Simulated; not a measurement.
The cost of calculations on TiGe

TiGe has 2 atoms, and is taken here with a charge of +1 and with spin multiplicity 2. A run at the B2PLYP/def2-QZVPP level (182 basis functions) finished in 2.1 min, on one NVIDIA H100 GPU and 2 threads of an AMD EPYC 7R13 (Zen 3). Every run below took under ten minutes.

Neighbour distances: Ti–Ge 2.60 Å. Single points, run with an electronic-structure code.

Method    Basis                       Energy (hartree)  Correlation energy (hartree)  Wall time  Hardware                                            Notes
PBE       def2-SVP (63 functions)     −2925.18585       –                             2.2 min    1 thread, Intel Xeon at 2.5 GHz                     unrestricted
r²SCAN    def2-SVP (63 functions)     −2925.68469       –                             5.0 min    1 thread, Intel Xeon at 2.5 GHz                     unrestricted
HF        def2-SVP (63 functions)     −2923.15070       –                             2.4 min    1 thread, Intel Xeon at 2.5 GHz                     unrestricted
B3LYP     def2-SVP (63 functions)     −2925.78399       –                             3.4 min    1 thread, Intel Xeon at 2.5 GHz                     unrestricted
HSE06     def2-SVP (63 functions)     −2925.25198       –                             4.3 min    1 thread, Intel Xeon at 2.5 GHz                     unrestricted
PBE0      def2-SVP (63 functions)     −2925.25851       –                             3.8 min    1 thread, Intel Xeon at 2.5 GHz                     unrestricted
B2PLYP    def2-SVP (63 functions)     −2925.05075       –                             2.8 min    1 thread, Arm Neoverse V2                           23 frozen orbitals; unrestricted
B2PLYP    def2-QZVPP (182 functions)  −2925.49301       –                             2.1 min    1 × NVIDIA H100 + 2 threads, AMD EPYC 7R13 (Zen 3)  23 frozen orbitals; unrestricted
RPA@PBE   def2-SVP (63 functions)     −2923.31997       −0.29121                      81 s       1 thread, Arm Neoverse V2                           23 frozen orbitals; unrestricted
CCSD(T)   def2-SVP (63 functions)     −2923.24990       −0.09982                      4.0 min    1 thread, Arm Neoverse V2                           23 frozen orbitals; unrestricted
CCSDT(Q)  def2-SVP (63 functions)     −2923.25772       −0.10764                      6.7 min    1 thread, Arm Neoverse V2                           23 frozen orbitals; unrestricted
full CI   STO-3G (36 functions)       −2891.27335       –                             33 s       1 thread, Intel Xeon at 2.5 GHz                     23 frozen orbitals; restricted open-shell

No ratio to PBE/def2-SVP is drawn for the higher levels, because of different hardware or settings or searches for a lower state. ⟨S²⟩ of the unrestricted determinant reaches 2.67, against 0.75 for a pure spin state. CCSDT(Q)/def2-SVP lies 7.82 millihartree below CCSD(T)/def2-SVP. The T1 diagnostic reaches 0.099, so coupled cluster is less dependable here than usual.

The B2PLYP/def2-QZVPP run was launched with:
    dft run in.yaml --threads 2 --pin off --events-out ev --progress --plain --max-ram 24576MiB --backend cuda --devices 0, --max-vram 18GiB

Times are wall-clock times, each measured once on a host shared with other jobs, which makes it rough. Other jobs may have used the GPU too. The times of the program are those of a development build of December 2026. Unless noted, its times include a search for a lower state from other starts. The results hold for the settings shown, and need not be converged.
